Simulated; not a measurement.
# What PBE and PBE0 cost for CH5B4

CH5B4 has 10 atoms, and is taken here as neutral and with spin multiplicity 2. A run at the PBE0-D4/def2-TZVPD level (230 basis functions) needed 3.9 s, on 4 threads of an Intel Xeon Platinum 8488C (Sapphire Rapids), building on an earlier run. Every run below took under ten seconds.

Neighbour distances: B–C 1.56 to 1.71 Å, B–B 1.67 to 1.82 Å, C–H 1.09 Å, B–H 1.20 Å. Single points, run with an electronic-structure code. Settings: def2-TZVPD (230 functions); unrestricted; no search from other starts; started from an earlier run. Hardware for each run: 4 threads of an Intel Xeon Platinum 8488C (Sapphire Rapids).
- PBE-D4: 2.7 s; energy −140.24137 hartree
- r²SCAN-D4: 4.7 s; energy −140.36881 hartree
- PBE0-D4: 3.9 s; energy −140.27158 hartree

No ratio to PBE-D4 is drawn for r²SCAN-D4 or PBE0-D4, because of a start from an earlier run.

The PBE0-D4 run was launched with `dft run in.yaml --threads 4 --pin off --events-out ev --progress --plain --max-ram 3916MiB`.

Times are wall-clock times, each measured once on a shared host, where other jobs can slow it. The times of the program are those of a development build of December 2026. Results belong to these settings; their convergence is not shown here.
